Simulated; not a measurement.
# What PBE and PBE0 cost for C8H16I2NiO2

C8H16I2NiO2 has 29 atoms, and is taken here with a charge of −1 and with spin multiplicity 2. A run at the PBE0-D4/def2-TZVP level (551 basis functions) finished in 23 s, on one NVIDIA H100 GPU and 2 threads of an AMD EPYC 7R13 (Zen 3). Every run below took under a minute.

Neighbour distances include: Ni–I 2.53 Å, Ni–O 2.01 Å, C–O 1.45 to 1.46 Å, C–C 1.52 to 1.53 Å. Single points, computed with an electronic-structure code. Settings: def2-TZVP (551 functions); unrestricted; no search from other starts; density fitting; core potential. Hardware for each run: one NVIDIA H100 GPU and 2 threads of an AMD EPYC 7R13 (Zen 3).

| Method | Energy (hartree) | Wall time | Notes |
| --- | --- | --- | --- |
| BLYP-D4 | −2568.86163 | 17 s | started from an earlier run |
| PBE-D4 | −2568.20733 | 18 s | started from an earlier run |
| r²SCAN-D4 | −2569.00009 | 26 s | started from an earlier run |
| LC-ωPBE | −2568.62798 | 25 s | started from an earlier run |
| PBE0-D4 | −2568.30777 | 23 s |  |
| ωB97X-V | −2568.73303 | 25 s | started from an earlier run |

No ratio to PBE-D4 is drawn for the higher levels, because of different settings or a start from an earlier run. The highest filled level lies above zero in at least one run, where the extra charge is then held only by the finite basis. A busy host probably lengthened these runs.

The PBE0-D4 run was launched with `dft run in.yaml --threads 2 --pin off --events-out ev --progress --plain --max-ram 32768MiB --backend cuda --devices 0, --max-vram 18GiB`.

Times are wall-clock times, each measured once on a shared host, where other jobs can slow it. Other jobs may have used the GPU too. The times of the program are those of a development build of December 2026. The results hold for the settings shown, and need not be converged.
